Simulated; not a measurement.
What PBEsol and HSE06 cost for Ge15Si

The system is a periodic cell of composition Ge15Si. A run at the HSE06 level (64 atoms, 1×1×1 k mesh) needed 48 s, on one NVIDIA GB300 GPU and 8 threads of an Arm Neoverse V2. Every run below took under a minute.

Cell: 64 atoms, space group P1, edges of 11.311 Å, angles of 90°, 22.61 Å³ per atom. Single point with forces, populations and analysis of states, computed with an electronic-structure code. Settings: plane waves to 420 eV with PAW; a 1×1×1 k mesh; no spin polarisation. HSE06 took 48 s on one NVIDIA GB300 GPU and 8 threads of an Arm Neoverse V2. Result: gap 0.86 eV, largest force 0.100 eV/Å.

Starting cell: 64 atoms, space group P1, edges of 11.322 Å, angles of 90°, 22.68 Å³ per atom. Relaxation of the atoms and part of the cell, run with an electronic-structure code. Further output: populations. Settings: plane waves to 420 eV with PAW; a 1×1×1 shifted k mesh; no spin polarisation; symmetry off. PBEsol took 7.7 s on one NVIDIA GB300 GPU and 8 threads of an Arm Neoverse V2. Result: relaxed volume 22.61 Å³/atom, gap 0.61 eV.

The HSE06 run was launched with:
    dft run in.yaml --threads 8 --pin off --max-ram 76000MiB --runs-dir r --events-out ev --progress --plain --backend cuda --devices 0,

Each time is the wall time of a single run on a shared host, where other jobs can slow it. Other jobs may have used the GPU too. The program was a development build of December 2026, and later builds may differ in speed. Gaps are read on the k mesh, which can miss the band edges. Results belong to these settings; their convergence is not shown here.
